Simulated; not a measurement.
# How long does MP2 take for Sn8?

Sn8 has 8 atoms, and is taken here as neutral and with spin multiplicity 5, which need not be its ground state. A run at the MP2/def2-SVP level (208 basis functions) needed 26 s, on 4 threads of an Arm Neoverse V2, building on an earlier run. Every run below took under a minute.

Neighbour distances: Sn–Sn 3.04 to 3.23 Å. Single points, run with an electronic-structure code. Settings: def2-SVP (208 functions); unrestricted; no search from other starts; core potential; started from an earlier run. Each one ran with 4 threads of an Arm Neoverse V2.
- BLYP-D4: 10 s; energy −1714.32851 hartree
- PBE-D4: 11 s; energy −1714.73738 hartree
- r²SCAN-D4: 27 s; energy −1715.34400 hartree
- BHLYP-D4: 25 s; energy −1714.14085 hartree
- PBE0-D4: 25 s; energy −1714.77365 hartree
- MP2 (32 frozen orbitals): 26 s; energy −1707.84036 hartree, correlation energy −0.86031 hartree

No ratio to PBE-D4 is drawn for the higher levels, because of a start from an earlier run. ⟨S²⟩ of the unrestricted determinant reaches 6.21, against 6.00 for a pure spin state.

The MP2 run was launched with `dft run in.yaml --threads 4 --pin off --events-out ev --progress --plain --max-ram 6963MiB`.

Each time is the wall time of a single run on a host shared with other jobs, which makes it rough. The times of the program are those of a development build of December 2026. Results belong to these settings; their convergence is not shown here.
